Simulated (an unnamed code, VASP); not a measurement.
# The cost of calculations on ErGa3

The system is a crystal of composition ErGa3. A run at the r²SCAN level (8 atoms, 2×5×5 shifted k mesh) took 70 min in VASP, with 1 MPI rank on an Intel Xeon.

Starting cell: 4 atoms, space group Pm-3m, edges of 4.211 Å, angles of 90°, 18.67 Å³ per atom. Relaxation of cell and atoms, run with the unnamed code. Settings: plane waves to 770 eV with PAW (another set); a 12×12×12 k mesh; no spin polarisation; PBE. Result: relaxed volume 19.09 Å³/atom, no gap.

Another cell: 8 atoms, space group Pm-3m, edges of 8.430, 4.215 and 4.215 Å, angles of 90°, 18.72 Å³ per atom. Single point with populations, run with VASP 6.6.1. Settings: plane waves to 800 eV with PAW (Er, Ga_d); a 2×5×5 shifted k mesh; spin-polarised. r²SCAN took 70 min with 1 MPI rank on an Intel Xeon. Result: no gap, pressure −0.3 GPa.

The time of r²SCAN includes a first step with PBE, which took 29 min.

Each step of the r²SCAN run was launched with `mpirun -np 1 vasp_std > vasp.out`.

Times are wall-clock times, each measured once on a host shared with other jobs, which makes it rough. Some runs may not have reached the lowest state. The results hold for the settings shown, and need not be converged.
